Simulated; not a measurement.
# C2H8BCl: results and run times by method

C2H8BCl has 12 atoms, and is taken here as neutral and with spin multiplicity 1. A run at the CCSD(T)/def2-TZVPP level (247 basis functions) finished in 64 s, on 4 threads of a virtual AMD Turin.

Neighbour distances: B–C 1.55 Å, Cl–H 1.29 Å, C–H 1.09 to 1.10 Å, B–H 1.21 Å. No bond of normal length joins C2H7B and HCl, which come within 1.81 Å. The geometry need not be a minimum. Single points, computed with an electronic-structure code. Each one ran with 4 threads of a virtual AMD Turin.

| Method | Basis | Energy (hartree) | Correlation energy (hartree) | HOMO–LUMO gap (eV) | Wall time | Notes |
| --- | --- | --- | --- | --- | --- | --- |
| BLYP-D4 | def2-TZVPP (247 functions) | −566.06990 | – | – | 1.4 s |  |
| PBE-D4 | def2-TZVPP (247 functions) | −565.77834 | – | – | 1.3 s |  |
| B97M-V | def2-TZVPP (247 functions) | −566.02697 | – | – | 4.1 s |  |
| r²SCAN-D4 | def2-TZVPP (247 functions) | −566.02816 | – | – | 2.1 s |  |
| HF | STO-3G (32 functions) | −558.39477 | – | – | 0.15 s |  |
| B3LYP-D4 | def2-TZVPP (247 functions) | −566.17417 | – | – | 1.8 s |  |
| PBE0-D4 | def2-TZVPP (247 functions) | −565.84239 | – | 7.96 | 1.8 s |  |
| ωB97M-V | def2-TZVPP (247 functions) | −566.02927 | – | – | 4.5 s |  |
| B2PLYP | def2-TZVPP (247 functions) | −565.88977 | – | – | 3.8 s | 8 frozen orbitals |
| MP2 | def2-QZVPP (481 functions) | −565.37058 | −0.72058 | – | 12 s | 8 frozen orbitals |
| RPA@PBE | def2-TZVPP (247 functions) | −565.76570 | −1.17243 | – | 3.1 s | 8 frozen orbitals |
| CCSD(T) | def2-TZVPP (247 functions) | −565.39121 | −0.75935 | – | 64 s | 8 frozen orbitals |

At the same numerical settings on the same kind of machine, B2PLYP/def2-TZVPP took about 2.9 times as long as PBE-D4/def2-TZVPP, RPA@PBE/def2-TZVPP about 2.4 times and CCSD(T)/def2-TZVPP about 49 times. No ratio to PBE-D4/def2-TZVPP is drawn for MP2/def2-QZVPP, since the runs differ in settings.

The CCSD(T)/def2-TZVPP run was launched with `dft run in.yaml --threads 4 --pin off --events-out ev --progress --plain --max-ram 9574MiB`.

Times are wall-clock times, each measured once on a shared host, where other jobs can slow it. The program was a development build of December 2026, and later builds may differ in speed. Unless noted, its times include a search for a lower state from other starts. Results belong to these settings; their convergence is not shown here.
